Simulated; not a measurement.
# GeNH5: results and run times by method

GeNH5 has 7 atoms, and is taken here as neutral and with spin multiplicity 3, which need not be its ground state. A run at the CCSDT(Q)/cc-pVDZ level (66 basis functions) needed 4.8 s, on one NVIDIA H100 GPU and 2 threads of an AMD EPYC 7R13 (Zen 3).

Neighbour distances: Ge–H 1.53 to 1.84 Å, N–H 1.04 Å. No bond of normal length joins GeH4 and NH, which come within 1.45 Å. The geometry need not be a minimum. Single points, run with an electronic-structure code. Settings: cc-pVDZ (66 functions).

| Method | Energy (hartree) | Correlation energy (hartree) | Wall time | Hardware | Notes |
| --- | --- | --- | --- | --- | --- |
| PBE | −2134.17295 | – | 1.9 s | 1 thread, AMD EPYC 7R13 (Zen 3) | unrestricted |
| r²SCAN | −2134.52541 | – | 3.4 s | 1 thread, AMD EPYC 7R13 (Zen 3) | unrestricted |
| HF | −2132.56612 | – | 1.2 s | 1 thread, AMD EPYC 7R13 (Zen 3) | unrestricted |
| B3LYP | −2134.61911 | – | 2.4 s | 1 thread, AMD EPYC 7R13 (Zen 3) | unrestricted |
| PBE0 | −2134.23559 | – | 2.4 s | 1 thread, AMD EPYC 7R13 (Zen 3) | unrestricted |
| ωB97M-V | −2134.39982 | – | 8.5 s | 1 thread, AMD EPYC 7R13 (Zen 3) | unrestricted |
| B2PLYP | −2134.07811 | – | 2.6 s | 1 thread, AMD EPYC 7R13 (Zen 3) | 15 frozen orbitals; unrestricted |
| RPA@PBE | −2133.00470 | −0.47967 | 1.9 s | 1 thread, AMD EPYC 7R13 (Zen 3) | 15 frozen orbitals; unrestricted |
| SC-NEVPT2(4,4) | −2132.80471 | – | 4.2 s | 1 thread, AMD EPYC 7R13 (Zen 3) | frozen core; restricted open-shell |
| CCSD(T) | −2132.85554 | −0.28942 | 4.1 s | 1 thread, AMD EPYC 7R13 (Zen 3) | 15 frozen orbitals; unrestricted |
| CCSDT(Q) | −2132.85720 | −0.29108 | 4.8 s | 1 × NVIDIA H100 + 2 threads, AMD EPYC 7R13 (Zen 3) | 15 frozen orbitals; unrestricted |

No ratio to PBE is drawn for the higher levels, because of different hardware or settings or searches for a lower state. CCSDT(Q) lies 1.66 millihartree below CCSD(T).

The CCSDT(Q) run was launched with `dft run in.yaml --threads 2 --pin off --events-out ev --progress --plain --max-ram 16896MiB --backend cuda --devices 0, --max-vram 18GiB`.

Each time is the wall time of a single run on a host shared with other jobs, which makes it rough. Other jobs may have used the GPU too. The times of the program are those of a development build of December 2026. Unless noted, its times include a search for a lower state from other starts. Results belong to these settings; their convergence is not shown here.
